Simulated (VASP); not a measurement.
LuSi2: results and run times by method

The system is a slab of composition LuSi2. A run at the r²SCAN level (3 atoms, 15×15×1 k mesh) took 38 min in VASP, with 1 MPI rank on an AMD EPYC (Zen 5).

Cell: 3 atoms, edges of 3.720, 3.720 and 30.000 Å, angles of 90°, 90° and 120°. Single points with forces and stress, run with VASP 6.6.1. Settings: a 15×15×1 k mesh; no spin polarisation. Each one ran with 1 MPI rank on an AMD EPYC (Zen 5).

Method      Basis                 Gap (eV)  Largest force (eV/Å)  Wall time
PBE-D3(BJ)  PAW (Lu, Si), 520 eV  none      0.023                 5.9 min
r²SCAN      PAW (Lu, Si), 580 eV  none      0.139                 38 min

No cost ratio is given, since the runs differ in settings. The time of r²SCAN includes a first step with PBE, which took 6.1 min.

Each step of the r²SCAN run was launched with:
    mpirun -np 1 vasp_std > vasp.out

Times are wall-clock times, each measured once on a shared host, where other jobs can slow it. The results hold for the settings shown, and need not be converged.
